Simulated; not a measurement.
C2H5NO: results and run times by method

C2H5NO has 9 atoms, and is taken here with a charge of +1 and with spin multiplicity 2. A run at the CCSD(T)/def2-TZVPP level (194 basis functions) needed 3.4 min, on 4 threads of an Arm Neoverse V1. Every run below took under five minutes.

Neighbour distances include: C–O 1.21 Å, C–N 1.36 Å, C–C 1.51 Å, N–H 1.00 to 1.01 Å. Single points, computed with an electronic-structure code. Settings: unrestricted. Hardware for each run: 4 threads of an Arm Neoverse V1.

Method     Basis                       Energy (hartree)  Correlation energy (hartree)  Wall time  Notes
PBE-D4     def2-TZVPP (194 functions)  −208.70748        –                             6.0 s
r²SCAN-D4  def2-TZVPP (194 functions)  −208.83980        –                             8.5 s
B3LYP-D4   def2-TZVPP (194 functions)  −208.95921        –                             7.0 s
PBE0-D4    def2-TZVPP (194 functions)  −208.71519        –                             5.5 s
ωB97M-V    def2-TZVPP (194 functions)  −208.86408        –                             23 s
B2PLYP     def2-TZVPP (194 functions)  −208.78157        –                             8.5 s      4 frozen orbitals
MP2        def2-QZVPP (378 functions)  −208.52792        −0.75467                      40 s       4 frozen orbitals
CCSD(T)    def2-TZVPP (194 functions)  −208.53548        −0.77171                      3.4 min    4 frozen orbitals

No ratio to PBE-D4/def2-TZVPP is drawn for the higher levels, because of different settings or searches for a lower state.

The CCSD(T)/def2-TZVPP run was launched with:
    dft run in.yaml --threads 4 --pin off --events-out ev --progress --plain --max-ram 10444MiB

Each time is the wall time of a single run on a host shared with other jobs, which makes it rough. The times of the program are those of a development build of December 2026. Unless noted, its times include a search for a lower state from other starts. Results belong to these settings; their convergence is not shown here.
